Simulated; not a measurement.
# Hf31GeO64 at 3 levels of theory: results, times and hardware

The system is a supercell of composition Hf31GeO64 with a charge of −1 per cell. A run at the HSE06 level (96 atoms, 1×1×1 k mesh) needed 90 s, on one NVIDIA H100 GPU and 4 threads of an AMD EPYC 7R13 (Zen 3), building on an earlier run. Every run below took under five minutes.

Cell: 96 atoms, edges of 10.323, 10.425 and 10.705 Å, angles of 90°, 99.7° and 90°, 11.83 Å³ per atom. Single points with forces, computed with an electronic-structure code. Settings: spin-polarised; total moment held. Each one ran with one NVIDIA H100 GPU and 4 threads of an AMD EPYC 7R13 (Zen 3).

| Method | Basis | k mesh | Gap (eV) | Largest force (eV/Å) | Net moment (μB) | Wall time | Notes |
| --- | --- | --- | --- | --- | --- | --- | --- |
| PBE | PAW (an earlier set), 420 eV | 2×2×2 shifted | 0.57 | 0.033 | 1.00 | 39 s | started from an earlier run; also populations, field gradients and analysis of states |
| r²SCAN | PAW (an earlier set), 500 eV | 1×1×1 | 1.13 | 0.775 | 1.00 | 7.1 s |  |
| HSE06 | PAW (an earlier set), 420 eV | 1×1×1 | 1.80 | 0.856 | 1.00 | 90 s | started from an earlier run; also populations, field gradients and analysis of states |

No ratio to PBE is drawn for r²SCAN or HSE06, since the runs differ in settings.

Each time is the wall time of a single run on a host shared with other jobs, which makes it rough. Other jobs may have used the GPU too. The program was a development build of December 2026, and later builds may differ in speed. With spin, its times can include a search for a lower state. Gaps lie between the cell's highest filled and lowest empty level on the k mesh. The results hold for the settings shown, and need not be converged.
